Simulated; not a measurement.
# Be13O13 at 2 levels of theory: results, times and hardware

Be13O13 has 26 atoms, and is taken here with a charge of −1 and with spin multiplicity 2. A run at the PBE0-D4/def2-TZVP level (650 basis functions) took 11 s, on one NVIDIA H100 GPU and 2 threads of an AMD EPYC 7R13 (Zen 3), building on an earlier run. Every run below took under a minute.

Neighbour distances: Be–O 1.44 to 1.76 Å, Be–Be 2.19 to 2.36 Å. Single points, run with an electronic-structure code. Settings: def2-TZVP (650 functions); unrestricted; no search from other starts; density fitting; started from an earlier run. Each one ran with one NVIDIA H100 GPU and 2 threads of an AMD EPYC 7R13 (Zen 3).

| Method | Energy (hartree) | Wall time |
| --- | --- | --- |
| PBE-D4 | −1170.52262 | 11 s |
| PBE0-D4 | −1170.56007 | 11 s |

No cost ratio is given, because of a start from an earlier run.

The PBE0-D4 run was launched with `dft run in.yaml --threads 2 --pin off --events-out ev --progress --plain --max-ram 20480MiB --backend cuda --devices 0, --max-vram 18GiB`.

Each time is the wall time of a single run on a host shared with other jobs, which makes it rough. Other jobs may have used the GPU too. The program was a development build of December 2026, and later builds may differ in speed. The results hold for the settings shown, and need not be converged.
